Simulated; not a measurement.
# CH4AlBN at 6 levels of theory: results, times and hardware

CH4AlBN has 8 atoms, and is taken here with a charge of +1 and with spin multiplicity 1. A run at the CCSD(T)/def2-TZVPP level (191 basis functions) finished in 29 s, on 2 threads of an Arm Neoverse V2. Every run below took under a minute.

Neighbour distances include: Al–C 2.10 Å, Al–B 2.12 Å, C–N 1.14 Å, Al–H 1.57 Å. Single points, computed with an electronic-structure code. Settings: def2-TZVPP (191 functions). Each one ran with 2 threads of an Arm Neoverse V2.

| Method | Energy (hartree) | Correlation energy (hartree) | HOMO–LUMO gap (eV) | Wall time | Notes |
| --- | --- | --- | --- | --- | --- |
| PBE-D4 | −361.95131 | – | – | 1.5 s |  |
| r²SCAN-D4 | −362.14601 | – | – | 3.1 s |  |
| B3LYP-D4 | −362.29208 | – | – | 2.1 s |  |
| PBE0-D4 | −361.98499 | – | 5.24 | 1.8 s |  |
| ωB97M-V | −362.18591 | – | – | 7.5 s |  |
| CCSD(T) | −361.55728 | −0.54992 | – | 29 s | 8 frozen orbitals |

With matching settings and hardware, r²SCAN-D4 took about 2.1 times as long as PBE-D4, ωB97M-V about 5.0 times and CCSD(T) about 19 times.

The CCSD(T) run was launched with `dft run in.yaml --threads 2 --pin off --events-out ev --progress --plain --max-ram 4352MiB`.

Times are wall-clock times, each measured once on a host shared with other jobs, which makes it rough. The program was a development build of December 2026, and later builds may differ in speed. Unless noted, its times include a search for a lower state from other starts. Results belong to these settings; their convergence is not shown here.
